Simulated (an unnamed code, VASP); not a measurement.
# How long does HSE06 take for AgAl31P32?

The system is a supercell of composition AgAl31P32 with a charge of −2 per cell. A run at the HSE06 level (64 atoms, 1×1×1 shifted k mesh) finished in 3.0 min in the unnamed code, on 7 threads of an Arm Neoverse V2.

Cell: 64 atoms, edges of 10.940 Å, angles of 90°, 20.46 Å³ per atom. Single point with forces, populations and analysis of states, computed with the unnamed code. Settings: plane waves to 420 eV with PAW; a 1×1×1 shifted k mesh; no spin polarisation; symmetry off. HSE06 took 3.0 min on 7 threads of an Arm Neoverse V2. Result: gap 2.17 eV, largest force 0.315 eV/Å.

The cell is the same as above. Single point with forces and stress, run with VASP 6.6.1. Settings: plane waves to 400 eV with PAW (Ag, Al, P); a 1×1×1 shifted k mesh; no spin polarisation; symmetry off; PBEsol. Result: largest force 0.101 eV/Å.

The HSE06 run was launched with `dft run in.yaml --threads 7 --pin off --max-ram 13300MiB --runs-dir r --events-out ev --progress --plain`.

Each time is the wall time of a single run on a shared host, where other jobs can slow it. The unnamed code was a development build of December 2026, and later builds may differ in speed. Gaps lie between the cell's highest filled and lowest empty level on the k mesh. Results belong to these settings; their convergence is not shown here.
